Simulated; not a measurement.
C2HSeSi at 2 levels of theory: results, times and hardware

C2HSeSi (SMILES [Si]=C[C]=[Se]) has 5 atoms, and is taken here as neutral and with spin multiplicity 2. A run at the r²SCAN-D4/def2-SVP level (83 basis functions) took 6.3 s, on 1 thread of an Arm Neoverse V1.

Neighbour distances: C–Se 1.71 Å, Si–C 1.86 Å, C–C 1.31 Å, C–H 1.08 Å. Single points, computed with an electronic-structure code. Settings: unrestricted. Each one ran with 1 thread of an Arm Neoverse V1.

Method     Basis                    Energy (hartree)  Wall time  Notes
r²SCAN-D4  def2-SVP (83 functions)  −2767.22594       6.3 s      no search from other starts
HF         STO-3G (38 functions)    −2734.39174       5.1 s

No ratio is drawn from the two times, since the runs differ in settings. ⟨S²⟩ of the unrestricted determinant reaches 1.35, against 0.75 for a pure spin state.

The r²SCAN-D4/def2-SVP run was launched with:
    dft run input.yaml --threads 1 --pin off --max-ram 2610MiB --events-out events.jsonl --progress --plain --runs-dir runs

Each time is the wall time of a single run on a host shared with other jobs, which makes it rough. The program was a development build of December 2026, and later builds may differ in speed. Unless noted, its times include a search for a lower state from other starts. The results hold for the settings shown, and need not be converged.
